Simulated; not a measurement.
# How long does HSE06 take for In4Sb3As?

The system is a periodic cell of composition In4Sb3As. A run at the HSE06 level (64 atoms, 1×1×1 shifted k mesh) took 89 s, on one NVIDIA GB300 GPU and 8 threads of an Arm Neoverse V2. Every run below took under five minutes.

Cell: 64 atoms, space group P1, edges of 12.818 Å, angles of 90°, 32.91 Å³ per atom. Single point with forces, populations and analysis of states, computed with an electronic-structure code. Settings: plane waves to 420 eV with PAW; a 1×1×1 shifted k mesh; no spin polarisation; symmetry off. HSE06 took 89 s on one NVIDIA GB300 GPU and 8 threads of an Arm Neoverse V2. Result: largest force 0.030 eV/Å.

At one k point in this cell, the results of HSE06 may be off.

Starting cell: 64 atoms, space group P1, edges of 12.824 Å, angles of 90°, 32.95 Å³ per atom. Relaxation of the atoms and part of the cell, computed with an electronic-structure code. Further output: populations. Settings: plane waves to 420 eV with PAW; a 1×1×1 shifted k mesh; no spin polarisation; symmetry off. PBEsol took 12 s on one NVIDIA GB300 GPU and 8 threads of an Arm Neoverse V2. Result: relaxed volume 32.91 Å³/atom, gap 0.70 eV.

The HSE06 run was launched with `dft run in.yaml --threads 8 --pin off --max-ram 118750MiB --runs-dir r --events-out ev --progress --plain --backend cuda --devices 0,`.

Each time is the wall time of a single run on a host shared with other jobs, which makes it rough. Other jobs may have used the GPU too. The program was a development build of December 2026, and later builds may differ in speed. Gaps are read on the k mesh, which can miss the band edges. The results hold for the settings shown, and need not be converged.
